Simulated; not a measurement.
# The cost of calculations on Sr33O32

The system is a supercell of composition Sr33O32 with a charge of +1 per cell. A run at the HSE06 level (65 atoms, 1×1×1 shifted k mesh) needed 29 s, on one NVIDIA GB200 GPU and 8 threads of an Arm Neoverse V2. Every run below took under a minute.

Cell: 65 atoms, edges of 10.245 Å, angles of 90°, 16.55 Å³ per atom. Single point with forces, populations and analysis of states, computed with an electronic-structure code. Settings: plane waves to 420 eV with PAW; a 1×1×1 shifted k mesh; spin-polarised; symmetry off. HSE06 took 29 s on one NVIDIA GB200 GPU and 8 threads of an Arm Neoverse V2. Result: gap 0.33 eV, largest force 0.075 eV/Å, net moment 1.00 μB.

At one k point in this cell, the results of HSE06 may be off.

Starting cell: 65 atoms, edges of 10.245 Å, angles of 90°, 16.55 Å³ per atom. Its atoms' positions may differ from those above. Relaxation of the atoms, computed with an electronic-structure code. Further output: populations. Settings: plane waves to 420 eV with PAW; a 1×1×1 shifted k mesh; spin-polarised; symmetry off. PBEsol took 5.5 s on one NVIDIA GB200 GPU and 8 threads of an Arm Neoverse V2. Result: gap 0.07 eV, net moment 1.00 μB.

The HSE06 run was launched with `dft run in.yaml --threads 8 --pin off --max-ram 118750MiB --runs-dir r --events-out ev --progress --plain --backend cuda --devices 0, --max-vram 170GiB`.

Each time is the wall time of a single run on a host shared with other jobs, which makes it rough. Other jobs may have used the GPU too. The program was a development build of December 2026, and later builds may differ in speed. With spin, its times can include a search for a lower state. Gaps lie between the cell's highest filled and lowest empty level on the k mesh. Some runs may not have reached the lowest state. Results belong to these settings; their convergence is not shown here.
